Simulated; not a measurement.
SiPNH: results and run times by method

SiPNH has 4 atoms, and is taken here with a charge of +1 and with spin multiplicity 3, which need not be its ground state. A run at the CCSDT(Q)/cc-pVDZ level (55 basis functions) finished in 85 s, on 1 thread of an Arm Neoverse V1. Every run below took under five minutes.

Neighbour distances: P–N 1.64 Å, Si–N 1.58 Å, P–H 1.43 Å. Single points, run with an electronic-structure code. Settings: unrestricted. Each one ran with 1 thread of an Arm Neoverse V1.

Method    Basis                   Energy (hartree)  Correlation energy (hartree)  Wall time  Notes
PBE       cc-pVDZ (55 functions)  −685.45633        –                             3.0 s
B97M-V    cc-pVDZ (55 functions)  −685.64828        –                             11 s
r²SCAN    cc-pVDZ (55 functions)  −685.73657        –                             8.0 s
HF        cc-pVDZ (55 functions)  −684.36662        –                             2.1 s
B3LYP     cc-pVDZ (55 functions)  −685.85724        –                             2.7 s
PBE0      cc-pVDZ (55 functions)  −685.50302        –                             2.7 s
ωB97M-V   cc-pVDZ (55 functions)  −685.76895        –                             12 s
B2PLYP    cc-pVDZ (55 functions)  −685.51704        –                             5.5 s      11 frozen orbitals
MP2       6-31G* (55 functions)   −684.63664        −0.30275                      3.5 s      11 frozen orbitals
RPA@PBE   cc-pVDZ (55 functions)  −684.87766        −0.54745                      4.8 s      11 frozen orbitals
CCSD(T)   cc-pVDZ (55 functions)  −684.72596        −0.35933                      11 s       11 frozen orbitals
CCSDT     STO-3G (24 functions)   −676.76401        −0.15602                      5.5 s      11 frozen orbitals; also forces
CCSDT(Q)  cc-pVDZ (55 functions)  −684.72912        −0.36249                      85 s       11 frozen orbitals

No ratio to PBE/cc-pVDZ is drawn for the higher levels, because of different settings or searches for a lower state. CCSDT(Q)/cc-pVDZ lies 3.16 millihartree below CCSD(T)/cc-pVDZ. The T1 diagnostic reaches 0.074, so coupled cluster is less dependable here than usual.

The CCSDT(Q)/cc-pVDZ run was launched with:
    dft run in.yaml --threads 1 --pin off --events-out ev --progress --plain --max-ram 2393MiB

Each time is the wall time of a single run on a host shared with other jobs, which makes it rough. The times of the program are those of a development build of December 2026. Unless noted, its times include a search for a lower state from other starts. The results hold for the settings shown, and need not be converged.
